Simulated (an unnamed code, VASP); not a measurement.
# Timings for NaF: PBE, G₀W₀@PBE and more

The system is a crystal of composition NaF.

Cell: 2 atoms, space group F-43m, edges of 3.580 Å, angles of 60°, 16.22 Å³ per atom. Single points, run with the unnamed code. Settings: no spin polarisation.

| Method | Basis | k mesh | Gap (eV) | Pressure (GPa) | Correlation energy (eV/atom) | Hardware | Notes |
| --- | --- | --- | --- | --- | --- | --- | --- |
| PBE | PAW, 420 eV | 6×6×6 | 5.63 | 2.0 | – | 4 threads, Arm Neoverse V1 | also forces and stress |
| r²SCAN | PAW, 500 eV | 8×8×8 | 6.26 | 0.0 | – | 2 threads, Arm Neoverse V1 | also forces and stress |
| HSE06 | PAW, 420 eV | 6×6×6 | 7.66 | 0.7 | – | 1 × NVIDIA H100 + 2 threads, AMD EPYC 7R13 (Zen 3) | also forces, stress and bands on a path |
| RPA@PBE | norm-conserving potentials, 1320 eV | 4×4×4 | – | – | −11.807 | 1 × NVIDIA H100 + 2 threads, AMD EPYC 7R13 (Zen 3) | response to 414 eV, extrapolated; also fields on a grid |
| G₀W₀@HSE06 | PAW, 420 eV | 6×6×6 | 10.82 | – | – | 1 × NVIDIA H100 + 2 threads, AMD EPYC 7R13 (Zen 3) | 177 empty bands; screening to 180 eV; contour deformation |
| G₀W₀@PBE | PAW, 420 eV | 6×6×6 | 9.84 | – | – | 1 × NVIDIA H100 + 2 threads, AMD EPYC 7R13 (Zen 3) | 177 empty bands; screening to 180 eV; plasmon pole |
| G₀W₀@PBE0 | PAW, 420 eV | 6×6×6 | 11.06 | – | – | 1 × NVIDIA H100 + 2 threads, AMD EPYC 7R13 (Zen 3) | 177 empty bands; screening to 180 eV; contour deformation |

No ratio to PBE is drawn for the higher levels, since the runs differ in hardware and settings. From PBE to HSE06 the gap goes from 5.63 to 7.66 eV. The 10.82 eV of G₀W₀@HSE06 is a quasiparticle gap; its starting point has 7.67 eV.

The cell is the same as above. Single points, run with VASP 6.6.1. Settings: a 6×6×6 k mesh; no spin polarisation.

| Method | Basis | Gap (eV) | Pressure (GPa) | Wall time | Hardware | Notes |
| --- | --- | --- | --- | --- | --- | --- |
| PBE | PAW (F, Na_pv), 520 eV | 5.61 | 2.0 | 17 s | 1 MPI rank, Intel Xeon Platinum 8259CL (Cascade Lake) |  |
| r²SCAN | PAW (F, Na_pv), 520 eV | 6.27 | −0.3 | 75 s | 1 MPI rank, Intel Xeon Platinum 8259CL (Cascade Lake) |  |
| HF | PAW (F, Na_pv), 520 eV | 16.81 | 1.0 | 21 min | 1 MPI rank, Intel Xeon Platinum 8259CL (Cascade Lake) |  |
| HSE06 | PAW (F, Na_pv), 520 eV | 7.64 | 0.9 | 36 min | 1 MPI rank, Intel Xeon Platinum 8259CL (Cascade Lake) |  |
| G₀W₀@PBE | PAW (F_GW, Na_sv_GW), 500 eV | 9.84 | – | 16 min | 1 MPI rank, Intel Xeon Platinum 8375C (Ice Lake) | 185 bands; screening to 180 eV; PRECFOCK = Fast |

With matching settings and hardware, r²SCAN took about 4.3 times as long as PBE, and HSE06 about 130 times. No ratio to PBE is drawn for G₀W₀@PBE, since the runs differ in hardware and settings. The gap is 2.03 eV wider with HSE06 than with PBE. The 9.84 eV of G₀W₀@PBE is a quasiparticle gap; its starting point has 5.63 eV. The times of r²SCAN, HF and HSE06 include a first step with PBE, which took 16 s, 8.5 s and 14 s. Of the 16 min for G₀W₀@PBE, the GW step itself took 15 min.

Starting cell: 2 atoms, space group F-43m, edges of 3.645 Å, angles of 60°, 17.12 Å³ per atom. Relaxations of cell and atoms, computed with VASP 6.6.1. Settings: plane waves to 600 eV with PAW (F, Na_pv); an 8×8×8 k mesh; no spin polarisation. Each run used 1 MPI rank on an Intel Xeon 6975P-C (Granite Rapids).

| Method | Relaxed volume (Å³/atom) | Gap (eV) | Wall time |
| --- | --- | --- | --- |
| PBEsol | 16.47 | 5.52 | 31 s |
| r²SCAN | 16.01 | 6.32 | 3.5 min |

No cost ratio is given, because of possibly different numbers of steps. The cell relaxes to 16.01 Å³ per atom with r²SCAN, against 16.47 with PBEsol. The time of r²SCAN includes a first step with PBE, which took 9.8 s. A busy host probably lengthened the runs of PBEsol and r²SCAN.

Each step of the r²SCAN (VASP, relaxation) run was launched with `mpirun -np 1 vasp_std > vasp.out`.

Times are wall-clock times, each measured once on a shared host, where other jobs can slow it. The unnamed code was a development build of December 2026. Gaps are read on the k mesh, which can miss the band edges. Results belong to these settings; their convergence is not shown here.
